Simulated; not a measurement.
Sc3GaC at 2 levels of theory: results, times and hardware

The system is a crystal of composition Sc3GaC. A relaxation of cell and atoms at the r²SCAN level (5 atoms, 8×8×8 k mesh) needed 64 s, on 1 thread of an Arm Neoverse V1. Every run below took under five minutes.

Starting cell: 5 atoms, space group Pm-3m, edges of 4.474 Å, angles of 90°, 17.91 Å³ per atom. Relaxations of cell and atoms, computed with an electronic-structure code. Settings: an 8×8×8 k mesh; no spin polarisation.

Method  Basis        Relaxed volume (Å³/atom)  Gap (eV)  Wall time  Hardware
PBE     PAW, 420 eV  17.96                     none      23 s       1 thread, Intel Xeon Platinum 8488C (Sapphire Rapids)
r²SCAN  PAW, 500 eV  17.82                     none      64 s       1 thread, Arm Neoverse V1

No cost ratio is given, since the runs differ in hardware and settings.

The r²SCAN run was launched with:
    dft run input.yaml --threads 1 --pin off --max-ram 2560MiB --backend cpu --events-out ev --progress --plain --runs-dir out

Each time is the wall time of a single run on a shared host, where other jobs can slow it. The program was a development build of December 2026, and later builds may differ in speed. Results belong to these settings; their convergence is not shown here.
